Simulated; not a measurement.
# Timings for C2H5O2: HF and r²SCAN

C2H5O2 (SMILES [CH2]OCO) has 9 atoms, and is taken here as neutral and with spin multiplicity 2. A run at the r²SCAN-D4/def2-SVP level (81 basis functions) finished in 1.8 s, on 2 threads of an Arm Neoverse V1. Every run below took under ten seconds.

Neighbour distances: C–O 1.36 to 1.40 Å, O–H 0.97 Å, C–H 1.07 to 1.11 Å. Single points, run with an electronic-structure code. Settings: unrestricted. Each one ran with 2 threads of an Arm Neoverse V1.

| Method | Basis | Energy (hartree) | Wall time | Notes |
| --- | --- | --- | --- | --- |
| r²SCAN-D4 | def2-SVP (81 functions) | −229.28706 | 1.8 s | no search from other starts |
| HF | STO-3G (25 functions) | −225.32890 | 0.12 s |  |

No ratio is drawn from the two times, since the runs differ in settings.

The r²SCAN-D4/def2-SVP run was launched with `dft run input.yaml --threads 2 --pin off --max-ram 4350MiB --events-out events.jsonl --progress --plain --runs-dir runs`.

Times are wall-clock times, each measured once on a host shared with other jobs, which makes it rough. The program was a development build of December 2026, and later builds may differ in speed. Unless noted, its times include a search for a lower state from other starts. The results hold for the settings shown, and need not be converged.
